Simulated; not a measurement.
# What PBEsol and HSE06 cost for Al32P31Cl

The system is a supercell of composition Al32P31Cl with a charge of +2 per cell. A run at the HSE06 level (64 atoms, 1×1×1 shifted k mesh) needed 2.4 min, on 7 threads of an Arm Neoverse V2.

Cell: 64 atoms, edges of 10.940 Å, angles of 90°, 20.46 Å³ per atom. Single point with forces, populations and analysis of states, computed with an electronic-structure code. Settings: plane waves to 420 eV with PAW; a 1×1×1 shifted k mesh; no spin polarisation; symmetry off. HSE06 took 2.4 min on 7 threads of an Arm Neoverse V2. Result: gap 2.68 eV, largest force 0.069 eV/Å.

Starting cell: 64 atoms, edges of 10.940 Å, angles of 90°, 20.46 Å³ per atom. Its atoms' positions may differ from those above. Relaxation of the atoms, run with an electronic-structure code. Further output: populations. Settings: plane waves to 420 eV with PAW; a 1×1×1 shifted k mesh; no spin polarisation; symmetry off. PBEsol took 46 s on 7 threads of an Arm Neoverse V2. Result: gap 1.82 eV.

The HSE06 run was launched with `dft run in.yaml --threads 7 --pin off --max-ram 13300MiB --runs-dir r --events-out ev --progress --plain`.

Each time is the wall time of a single run on a host shared with other jobs, which makes it rough. The times of the program are those of a development build of December 2026. Gaps lie between the cell's highest filled and lowest empty level on the k mesh. The results hold for the settings shown, and need not be converged.
